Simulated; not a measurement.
Ga2HCl at 15 levels of theory: results, times and hardware

Ga2HCl has 4 atoms, and is taken here as neutral and with spin multiplicity 3, which need not be its ground state. A run at the CCSDT(Q)/cc-pVDZ level (77 basis functions) needed 72 s, on 1 thread of an Arm Neoverse V2. Every run below took under five minutes.

Neighbour distances: Ga–Ga 2.48 Å, Ga–Cl 2.16 Å, Ga–H 1.56 Å. Single points, run with an electronic-structure code. Hardware for each run: 1 thread of an Arm Neoverse V2.

Method          Basis                   Energy (hartree)  Correlation energy (hartree)  Wall time  Notes
BLYP            cc-pVDZ (77 functions)  −4310.58889       –                             6.5 s      unrestricted
PBE             cc-pVDZ (77 functions)  −4309.67974       –                             6.5 s      unrestricted
B97M-V          cc-pVDZ (77 functions)  −4309.58797       –                             26 s       unrestricted
r²SCAN          cc-pVDZ (77 functions)  −4310.39689       –                             18 s       unrestricted
HF              cc-pVDZ (77 functions)  −4306.54434       –                             6.0 s      unrestricted
B3LYP           cc-pVDZ (77 functions)  −4310.56752       –                             6.5 s      unrestricted
PBE0            cc-pVDZ (77 functions)  −4309.79647       –                             7.0 s      unrestricted
ωB97M-V         cc-pVDZ (77 functions)  −4310.21846       –                             32 s       unrestricted
B2PLYP          cc-pVDZ (77 functions)  −4309.46905       –                             7.5 s      33 frozen orbitals; unrestricted
MP2             cc-pVDZ (77 functions)  −4306.76499       −0.22490                      14 s       33 frozen orbitals; restricted open-shell; also forces
RPA@PBE         cc-pVDZ (77 functions)  −4306.90605       −0.41474                      11 s       33 frozen orbitals; unrestricted
SC-NEVPT2(4,8)  STO-3G (46 functions)   −4257.24110       –                             35 s       frozen core; restricted open-shell; also forces
CCSD            cc-pVDZ (77 functions)  −4306.80004       −0.25569                      17 s       33 frozen orbitals; unrestricted
CCSD(T)         cc-pVDZ (77 functions)  −4306.80667       −0.26233                      18 s       33 frozen orbitals; unrestricted
CCSDT(Q)        cc-pVDZ (77 functions)  −4306.80849       −0.26414                      72 s       33 frozen orbitals; unrestricted

No ratio to PBE/cc-pVDZ is drawn for the higher levels, because of different settings or searches for a lower state. CCSDT(Q)/cc-pVDZ lies 1.82 millihartree below CCSD(T)/cc-pVDZ.

The CCSDT(Q)/cc-pVDZ run was launched with:
    dft run in.yaml --threads 1 --pin off --events-out ev --progress --plain --max-ram 2393MiB

Each time is the wall time of a single run on a host shared with other jobs, which makes it rough. The times of the program are those of a development build of December 2026. Unless noted, its times include a search for a lower state from other starts. The results hold for the settings shown, and need not be converged.
